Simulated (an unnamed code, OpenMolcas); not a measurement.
# How long does CCSD(T) take for CH2OSe?

CH2OSe (SMILES O=C[SeH]) has 5 atoms, and is taken here as neutral and with spin multiplicity 1. A run at the CCSD(T)/def2-TZVPP level (138 basis functions) needed 36 s in the unnamed code, on 2 threads of an Arm Neoverse N1.

Neighbour distances: C–Se 1.93 Å, C–O 1.19 Å, Se–H 1.47 Å, C–H 1.10 Å. Single points, computed with the unnamed code.

| Method | Basis | Energy (hartree) | Correlation energy (hartree) | HOMO–LUMO gap (eV) | Wall time | Hardware | Notes |
| --- | --- | --- | --- | --- | --- | --- | --- |
| BLYP-D4 | def2-TZVPP (138 functions) | −2516.14617 | – | 4.25 | 1.9 s | 2 threads, Arm Neoverse N1 |  |
| revPBE-D4 | def2-TZVPP (138 functions) | −2515.90481 | – | 4.26 | 2.0 s | 2 threads, Arm Neoverse N1 |  |
| B97M-V | def2-TZVPP (138 functions) | −2515.65920 | – | 4.93 | 10 s | 2 threads, Arm Neoverse N1 |  |
| r²SCAN-D4 | def2-TZVPP (138 functions) | −2516.05132 | – | – | 2.3 s | 2 threads, Arm Neoverse V2 |  |
| CAM-B3LYP-D4 | def2-TZVPP (138 functions) | −2516.19864 | – | 8.99 | 3.4 s | 2 threads, Arm Neoverse N1 |  |
| HSE06-D4 | def2-TZVPP (138 functions) | −2515.70805 | – | 5.73 | 3.2 s | 2 threads, Arm Neoverse N1 |  |
| PBE0-D4 | def2-TZVPP (138 functions) | −2515.71043 | – | 6.51 | 2.9 s | 2 threads, Arm Neoverse N1 |  |
| PBE-QIDH | def2-TZVPP (138 functions) | −2515.36956 | – | – | 5.5 s | 2 threads, Arm Neoverse N1 | 11 frozen orbitals |
| MP2 | def2-QZVPP (263 functions) | −2514.81621 | −0.99486 | – | 16 s | 2 threads, Arm Neoverse N1 | 11 frozen orbitals |
| RPA@PBE | def2-TZVPP (138 functions) | −2514.74417 | −1.02338 | – | 4.4 s | 2 threads, Arm Neoverse N1 | 11 frozen orbitals |
| CCSD(T) | def2-TZVPP (138 functions) | −2514.47138 | −0.70272 | – | 36 s | 2 threads, Arm Neoverse N1 | 11 frozen orbitals |

At the same numerical settings on the same kind of machine, PBE-QIDH/def2-TZVPP took about 2.8 times as long as BLYP-D4/def2-TZVPP, RPA@PBE/def2-TZVPP about 2.2 times and CCSD(T)/def2-TZVPP about 18 times. No ratio to BLYP-D4/def2-TZVPP is drawn for r²SCAN-D4/def2-TZVPP or MP2/def2-QZVPP, since the runs differ in hardware or settings.

Another geometry was used too. Neighbour distances: C–Se 1.92 Å, C–O 1.19 Å, Se–H 1.45 Å, C–H 1.10 Å. Single points, computed with OpenMolcas 26.06. Each run used 1 thread of an Arm Neoverse V1.

| Method | Basis | Energy (hartree) | Correlation energy (hartree) | HOMO–LUMO gap (eV) | Dipole (D) | Notes |
| --- | --- | --- | --- | --- | --- | --- |
| HF | def2-SVP (70 functions) | −2513.33110 | – | 13.37 | 3.11 | also forces |
| PBE0 | def2-SVP (70 functions) | −2515.27808 | – | 6.63 | 2.65 | also forces |
| B2PLYP | def2-SVPD (100 functions) | −2515.20988 | – | – | – | 11 frozen orbitals |
| MP2 | def2-TZVP (122 functions) | −2514.42399 | −0.65588 | – | – | 11 frozen orbitals |
| CISD | 6-31G* (69 functions) | −2513.96843 | −0.55638 | – | – | Cartesian functions |

The CCSD(T)/def2-TZVPP run was launched with `dft run in.yaml --threads 2 --pin off --events-out ev --progress --plain --max-ram 4352MiB`.

Each time is the wall time of a single run on a host shared with other jobs, which makes it rough. The times of the unnamed code are those of a development build of December 2026. Unless noted, its times include a search for a lower state from other starts. The results hold for the settings shown, and need not be converged.
